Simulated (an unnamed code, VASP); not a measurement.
What r²SCAN cost for Sr2MgH6

The system is a periodic cell of composition Sr2MgH6. A relaxation of cell and atoms at the r²SCAN+rVV10 level (9 atoms, 6×6×4 k mesh) finished in 52 s in the unnamed code, on 4 threads of an Arm Neoverse V2.

Starting cell: 9 atoms, edges of 3.979, 3.982 and 8.292 Å, angles of 90°, 89.9° and 59.9°, 12.63 Å³ per atom. Relaxation of cell and atoms, computed with the unnamed code. Settings: plane waves to 500 eV with PAW; a 6×6×4 k mesh; no spin polarisation. r²SCAN+rVV10 took 52 s on 4 threads of an Arm Neoverse V2. Result: relaxed volume 12.91 Å³/atom, gap 0.92 eV.

The cell is the same as at the start above. Single point with forces and stress, run with VASP 6.6.1. Settings: plane waves to 600 eV with PAW (H, Mg, Sr_sv); a 6×6×4 k mesh; no spin polarisation; PBEsol with 1 MPI rank on an AMD EPYC (Zen 5). Result: gap 0.45 eV, pressure 0.2 GPa, largest force 0.007 eV/Å.

The r²SCAN+rVV10 run was launched with:
    dft run input.yaml --threads 4 --pin off --max-ram 4608MiB --backend cpu --events-out ev --progress --plain --runs-dir out

Each time is the wall time of a single run on a shared host, where other jobs can slow it. The times of the unnamed code are those of a development build of December 2026. Gaps are read on the k mesh, which can miss the band edges. The results hold for the settings shown, and need not be converged.
